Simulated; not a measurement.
# K2OsH4O6: results and run times by method

The system is a crystal of composition K2OsH4O6. A run at the r²SCAN level (13 atoms, 8×8×8 k mesh) needed 14 min, on 1 thread of an Arm Neoverse V2.

Starting cell: 13 atoms, space group I4/mmm, edges of 6.146 Å, angles of 125.9°, 125.9° and 80°, 11.30 Å³ per atom. Relaxation of the atoms, run with an electronic-structure code. Further output: populations and field gradients. Settings: plane waves to 420 eV with PAW; an 8×8×8 k mesh; spin-polarised. PBE took 8.0 min on 1 thread of an Arm Neoverse V2. Result: no gap, net moment 0.57 μB.

Cell: 13 atoms, space group I4/mmm, edges of 6.146 Å, angles of 125.9°, 125.9° and 80°, 11.30 Å³ per atom. Single point with forces, stress, populations and field gradients, run with an electronic-structure code. Settings: plane waves to 500 eV with PAW; an 8×8×8 k mesh; spin-polarised. r²SCAN took 14 min on 1 thread of an Arm Neoverse V2. Result: no gap, pressure 2.8 GPa, largest force 0.807 eV/Å, net moment 1.68 μB.

The forces show that the atoms are well away from equilibrium.

The r²SCAN run was launched with `dft run input.yaml --threads 1 --pin off --max-ram 3072MiB --backend cpu --events-out ev --progress --plain --runs-dir out`.

Times are wall-clock times, each measured once on a host shared with other jobs, which makes it rough. The times of the program are those of a development build of December 2026. With spin, its times can include a search for a lower state. Some runs may not have reached the lowest state. The results hold for the settings shown, and need not be converged.
